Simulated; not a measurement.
# C8H23GeN3 at 2 levels of theory: results, times and hardware

C8H23GeN3 has 35 atoms, and is taken here with a charge of +1 and with spin multiplicity 2. A run at the PBE0-D4/def2-SVP level (301 basis functions) needed 43 s, on 4 threads of an Arm Neoverse V1. Every run below took under a minute.

Neighbour distances include: Ge–N 1.84 to 1.85 Å, Ge–C 1.96 Å, C–N 1.44 to 1.45 Å, C–C 1.53 Å. Single points, run with an electronic-structure code. Settings: def2-SVP (301 functions); unrestricted; no search from other starts. Hardware for each run: 4 threads of an Arm Neoverse V1.
- PBE-D4 (started from an earlier run): 16 s; energy −2558.16604 hartree
- PBE0-D4: 43 s; energy −2558.28302 hartree

No ratio is drawn from the two times, since the runs differ in settings.

The PBE0-D4 run was launched with `dft run in.yaml --threads 4 --pin off --events-out ev --progress --plain --max-ram 6963MiB`.

Each time is the wall time of a single run on a host shared with other jobs, which makes it rough. The times of the program are those of a development build of December 2026. The results hold for the settings shown, and need not be converged.
